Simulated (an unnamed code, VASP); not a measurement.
# BSi15O31 at 3 levels of theory: results, times and hardware

The system is a supercell of composition BSi15O31 with a charge of +1 per cell. A run at the HSE06 level (47 atoms, 1×1×1 k mesh) needed 11 s in the unnamed code, on 8 threads of an Intel Xeon 6975P-C (Granite Rapids), building on an earlier run.

Cell: 47 atoms, edges of 10.098 Å, angles of 119.6°, 119.6° and 90.7°, 15.59 Å³ per atom. Single points with forces, computed with the unnamed code. Settings: a 1×1×1 k mesh; no spin polarisation. Hardware for each run: 8 threads of an Intel Xeon 6975P-C (Granite Rapids).

| Method | Basis | Gap (eV) | Largest force (eV/Å) | Wall time | Notes |
| --- | --- | --- | --- | --- | --- |
| PBE | PAW (an earlier set), 420 eV | 5.03 | 0.021 | 0.84 s | started from an earlier run |
| r²SCAN | PAW (an earlier set), 500 eV | 5.69 | 0.647 | 2.8 s |  |
| HSE06 | PAW (an earlier set), 420 eV | 6.85 | 0.791 | 11 s | started from an earlier run; also populations and analysis of states |

No ratio to PBE is drawn for r²SCAN or HSE06, since the runs differ in settings. From PBE to HSE06 the gap goes from 5.03 to 6.85 eV.

The cell is the same as above. Single points with forces and stress, computed with VASP 6.6.1. Settings: plane waves to 520 eV with PAW (B, O, Si); no spin polarisation.

| Method | k mesh | Largest force (eV/Å) | Hardware | Notes |
| --- | --- | --- | --- | --- |
| PBE | 2×2×2 shifted | 0.063 | 1 MPI rank, Intel Xeon | also fields on a grid |
| HSE06 | 1×1×1 | 0.753 | 1 × NVIDIA H100 + 1 MPI rank, AMD EPYC 7R13 (Zen 3) | PRECFOCK = Fast |

The HSE06 (unnamed code) run was launched with `dft run input.yaml --threads 8 --pin off --max-ram 18841MiB --backend cpu --events-out ev --progress --plain --runs-dir out`.

Each time is the wall time of a single run on a shared host, where other jobs can slow it. The unnamed code was a development build of December 2026, and later builds may differ in speed. Gaps lie between the cell's highest filled and lowest empty level on the k mesh. The 1×1×1 mesh is coarse, and a denser one would cost more. Results belong to these settings; their convergence is not shown here.
